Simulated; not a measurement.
The cost of calculations on CH4AlGe

CH4AlGe (SMILES [CH]=[Ge+][AlH3-]) has 7 atoms, and is taken here as neutral and with spin multiplicity 2. A run at the r²SCAN-D4/def2-SVP level (84 basis functions) took 11 s, on 1 thread of an AMD EPYC (Zen 3).

Neighbour distances: Al–Ge 2.64 Å, Ge–C 1.78 Å, Al–H 1.56 to 1.57 Å, C–H 1.07 Å. Single points, run with an electronic-structure code. Settings: unrestricted. Each one ran with 1 thread of an AMD EPYC (Zen 3).

Method     Basis                    Energy (hartree)  Wall time  Notes
r²SCAN-D4  def2-SVP (84 functions)  −2359.35026       11 s       no search from other starts
HF         STO-3G (36 functions)    −2330.33399       3.9 s

No cost ratio is given, since the runs differ in settings. ⟨S²⟩ of the unrestricted determinant reaches 1.47, against 0.75 for a pure spin state.

The r²SCAN-D4/def2-SVP run was launched with:
    dft run input.yaml --threads 1 --pin off --max-ram 2610MiB --events-out events.jsonl --progress --plain --runs-dir runs

Times are wall-clock times, each measured once on a host shared with other jobs, which makes it rough. The program was a development build of December 2026, and later builds may differ in speed. Unless noted, its times include a search for a lower state from other starts. The results hold for the settings shown, and need not be converged.
